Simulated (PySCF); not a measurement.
# C2H4F2Hg at 4 levels of theory: results, times and hardware

C2H4F2Hg has 9 atoms, and is taken here as neutral and with spin multiplicity 1. A run at the CAM-B3LYP level (108 basis functions) took 6.7 s in PySCF, on 2 threads of an Arm Neoverse V1, building on an earlier run. Every run below took under ten seconds.

Neighbour distances: Hg–F 1.94 Å, C–C 1.34 Å, C–H 1.10 Å. No bond of normal length joins HgF2 and C2H4, which come within 3.27 Å. Single points with forces, run with PySCF 2.14.0. Settings: Hg def2-SVP with ECP60, F def2-SVP, C def2-SVP, H def2-SVP (108 functions); density fitting; started from an earlier run. Each run used 2 threads of an Arm Neoverse V1.
- M06-L: 9.7 s; energy −431.58597 hartree, HOMO–LUMO gap 4.81 eV, dipole 0.94 D
- CAM-B3LYP: 6.7 s; energy −431.38166 hartree, HOMO–LUMO gap 8.83 eV, dipole 1.06 D
- TPSSh: 8.3 s; energy −431.47719 hartree, HOMO–LUMO gap 5.28 eV, dipole 1.07 D
- ωB97X: 6.9 s; energy −431.48507 hartree, HOMO–LUMO gap 11.06 eV, dipole 0.99 D

No ratio to M06-L is drawn for CAM-B3LYP, TPSSh or ωB97X, because of a start from an earlier run.

The CAM-B3LYP run was launched with `OMP_NUM_THREADS=2 python run.py`.

Times are wall-clock times, each measured once on a host shared with other jobs, which makes it rough. The results hold for the settings shown, and need not be converged.
